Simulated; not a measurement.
# The cost of calculations on Na2Pb

Na2Pb has 3 atoms, and is taken here as neutral and with spin multiplicity 1. A run at the CCSD(T)/def2-TZVPPD level (126 basis functions) needed 6.5 s, on 4 threads of an Intel Xeon Platinum 8488C (Sapphire Rapids), building on an earlier run.

Neighbour distances: Na–Pb 3.10 Å, Na–Na 3.90 Å. Single points, computed with an electronic-structure code. Settings: core potential. Each run used 4 threads of an Intel Xeon Platinum 8488C (Sapphire Rapids).

| Method | Basis | Energy (hartree) | Correlation energy (hartree) | HOMO–LUMO gap (eV) | Dipole (D) | Wall time | Notes |
| --- | --- | --- | --- | --- | --- | --- | --- |
| PBE-D4 | def2-TZVPD (126 functions) | −517.26761 | – | 0.17 | – | 0.75 s | no search from other starts; started from an earlier run |
| r²SCAN-D4 | def2-TZVPD (126 functions) | −517.48468 | – | 0.40 | – | 1.2 s | no search from other starts; started from an earlier run |
| HSE06-D4 | def2-TZVPD (126 functions) | −517.25079 | – | – | 4.84 | 3.2 s | also forces |
| PBE0-D4 | def2-TZVPD (126 functions) | −517.26085 | – | 1.53 | – | 1.0 s |  |
| CCSD(T) | def2-TZVPPD (126 functions) | −516.29047 | −0.74636 | – | – | 6.5 s | 6 frozen orbitals; no search from other starts; started from an earlier run |

No ratio to PBE-D4/def2-TZVPD is drawn for the higher levels, because of different settings or a start from an earlier run.

The CCSD(T)/def2-TZVPPD run was launched with `dft run in.yaml --threads 4 --pin off --events-out ev --progress --plain --max-ram 3916MiB`.

Each time is the wall time of a single run on a shared host, where other jobs can slow it. The program was a development build of December 2026, and later builds may differ in speed. Unless noted, its times include a search for a lower state from other starts. Results belong to these settings; their convergence is not shown here.
